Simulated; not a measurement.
The cost of calculations on Mo2Al3

The system is a crystal of composition Mo2Al3. A run at the r²SCAN level (5 atoms, 12×12×12 k mesh) finished in 15 s, on 1 thread of an AMD EPYC 9R45 (Zen 5).

Starting cell: 5 atoms, space group R-3m, edges of 5.169 Å, angles of 50.8°, 15.30 Å³ per atom. Relaxation of cell and atoms, computed with an electronic-structure code. Settings: plane waves to 420 eV with PAW; a 12×12×12 k mesh; no spin polarisation. PBE took 34 s on 1 thread of an AMD EPYC 9R45 (Zen 5). Result: relaxed volume 15.29 Å³/atom, no gap.

Another cell: 5 atoms, space group R-3m, edges of 5.157 Å, angles of 51°, 15.29 Å³ per atom. Single point with forces and stress, computed with an electronic-structure code. Settings: plane waves to 500 eV with PAW; a 12×12×12 k mesh; no spin polarisation. r²SCAN took 15 s on 1 thread of an AMD EPYC 9R45 (Zen 5). Result: no gap, pressure −2.7 GPa, largest force 0.074 eV/Å.

The r²SCAN run was launched with:
    dft run input.yaml --threads 1 --pin off --max-ram 2560MiB --backend cpu --events-out ev --progress --plain --runs-dir out

Times are wall-clock times, each measured once on a host shared with other jobs, which makes it rough. The times of the program are those of a development build of December 2026. Results belong to these settings; their convergence is not shown here.
